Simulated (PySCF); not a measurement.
How long does PBE0 take for C6H6FNO2?

C6H6FNO2 (SMILES COc1c[n+]([O-])ccc1F) has 16 atoms, and is taken here as neutral and with spin multiplicity 1. An NMR calculation at the PBE0/6-311G** level (216 basis functions) took 34 s in PySCF, on 1 thread of an Intel Xeon Platinum 8375C (Ice Lake).

Neighbour distances include: N–O 1.25 Å, C–F 1.34 Å, C–O 1.34 to 1.41 Å, C–N 1.35 to 1.36 Å. NMR calculations, computed with PySCF 2.14.0 (with in-house routines). Settings: density fitting.

Method    Basis                     Mean C shielding (ppm)  Mean H shielding (ppm)  HOMO–LUMO gap (eV)  Wall time  Hardware                                               Notes
OLYP      pcSseg-1 (200 functions)  63.0                    25.90                   3.42                25 s       1 thread, Intel Xeon Platinum 8375C (Ice Lake)         continuum solvent, dimethylsulfoxide
PBE0      6-311G** (216 functions)  66.5                    26.41                   5.12                34 s       1 thread, Intel Xeon Platinum 8375C (Ice Lake)
mPW1PW91  cc-pVDZ (170 functions)   79.0                    26.31                   5.13                26 s       1 thread, Intel Xeon Platinum 8488C (Sapphire Rapids)  also field gradients

No ratio to OLYP/pcSseg-1 is drawn for PBE0/6-311G** or mPW1PW91/cc-pVDZ, since the runs differ in hardware or settings.

Times are wall-clock times, each measured once on a shared host, where other jobs can slow it. The results hold for the settings shown, and need not be converged.
